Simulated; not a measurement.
# C4H2BrClN2: results and run times by method

C4H2BrClN2 (SMILES Clc1cnc(Br)nc1) has 10 atoms, and is taken here as neutral and with spin multiplicity 1. A run at the r²SCAN-D4/def2-SVP level (144 basis functions) took 4.8 s, on 2 threads of an Arm Neoverse V2.

Neighbour distances include: C–Br 1.87 Å, C–Cl 1.71 Å, C–N 1.32 Å, C–C 1.39 Å. Single points, computed with an electronic-structure code. Each run used 2 threads of an Arm Neoverse V2.

| Method | Basis | Energy (hartree) | HOMO–LUMO gap (eV) | Wall time | Notes |
| --- | --- | --- | --- | --- | --- |
| r²SCAN-D4 | def2-SVP (144 functions) | −3296.64490 | 3.90 | 4.8 s | no search from other starts |
| HF | STO-3G (59 functions) | −3257.47251 | – | 0.42 s |  |

No cost ratio is given, since the runs differ in settings.

The r²SCAN-D4/def2-SVP run was launched with `dft run input.yaml --threads 2 --pin off --max-ram 5220MiB --events-out events.jsonl --progress --plain --runs-dir runs`.

Times are wall-clock times, each measured once on a shared host, where other jobs can slow it. The times of the program are those of a development build of December 2026. Unless noted, its times include a search for a lower state from other starts. The results hold for the settings shown, and need not be converged.
